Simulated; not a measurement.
# C5H6N2Si: results and run times by method

C5H6N2Si (SMILES N#Cn1cccc1[SiH3]) has 14 atoms, and is taken here as neutral and with spin multiplicity 1. A run at the r²SCAN-D4/def2-SVP level (146 basis functions) took 6.3 s, on 2 threads of an Intel Xeon at 2.5 GHz (Skylake/Cascade Lake). Every run below took under ten seconds.

Neighbour distances include: Si–C 1.87 Å, C–N 1.15 to 1.39 Å, C–C 1.36 to 1.41 Å, Si–H 1.46 Å. Single points, run with an electronic-structure code. Each one ran with 2 threads of an Intel Xeon at 2.5 GHz (Skylake/Cascade Lake).

| Method | Basis | Energy (hartree) | HOMO–LUMO gap (eV) | Wall time | Notes |
| --- | --- | --- | --- | --- | --- |
| r²SCAN-D4 | def2-SVP (146 functions) | −592.57352 | 4.67 | 6.3 s | no search from other starts |
| HF | STO-3G (50 functions) | −583.54770 | – | 1.1 s |  |

No cost ratio is given, since the runs differ in settings.

The r²SCAN-D4/def2-SVP run was launched with `dft run input.yaml --threads 2 --pin off --max-ram 5220MiB --events-out events.jsonl --progress --plain --runs-dir runs`.

Each time is the wall time of a single run on a shared host, where other jobs can slow it. The times of the program are those of a development build of December 2026. Unless noted, its times include a search for a lower state from other starts. Results belong to these settings; their convergence is not shown here.
